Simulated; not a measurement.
# How long does CCSD(T) take for CHFSi2?

CHFSi2 (SMILES F[SiH]C#[Si-]) has 5 atoms, and is taken here with a charge of −1 and with spin multiplicity 2. A run at the CCSD(T)/def2-SVPD level (99 basis functions) needed 11 s, on 2 threads of an Intel Xeon 6975P-C (Granite Rapids). Every run below took under a minute.

Neighbour distances: Si–F 1.70 Å, Si–C 1.67 to 1.76 Å, Si–H 1.52 Å. Single points, computed with an electronic-structure code. Settings: unrestricted. Each one ran with 2 threads of an Intel Xeon 6975P-C (Granite Rapids).

| Method | Basis | Energy (hartree) | Correlation energy (hartree) | Wall time | Notes |
| --- | --- | --- | --- | --- | --- |
| PBE0 | def2-TZVPD (172 functions) | −717.22306 | – | 4.5 s | also forces |
| MP2 | def2-TZVPPD (190 functions) | −716.41631 | −0.60213 | 7.2 s | 12 frozen orbitals |
| CCSD(T) | def2-SVPD (99 functions) | −716.00600 | −0.55866 | 11 s | 12 frozen orbitals |

No ratio to PBE0/def2-TZVPD is drawn for MP2/def2-TZVPPD or CCSD(T)/def2-SVPD, since the runs differ in settings. ⟨S²⟩ of the unrestricted determinant reaches 1.20, against 0.75 for a pure spin state. The T1 diagnostic reaches 0.051, so coupled cluster is less dependable here than usual.

Another geometry was used too. Neighbour distances: Si–F 1.75 Å, Si–C 1.73 to 1.76 Å, Si–H 1.50 Å. Single point, run with an electronic-structure code. Settings: def2-SVPD (99 functions); unrestricted; no search from other starts. r²SCAN-D4 took 1.6 s on 2 threads of an Intel Xeon 6975P-C (Granite Rapids). Result: energy −717.13250 hartree.

The highest filled level lies above zero in at least one run, where the extra charge is then held only by the finite basis.

The CCSD(T)/def2-SVPD run was launched with `dft run input.yaml --threads 2 --pin off --max-ram 4350MiB --events-out events.jsonl --progress --plain --runs-dir runs`.

Each time is the wall time of a single run on a shared host, where other jobs can slow it. The times of the program are those of a development build of December 2026. Unless noted, its times include a search for a lower state from other starts. Results belong to these settings; their convergence is not shown here.
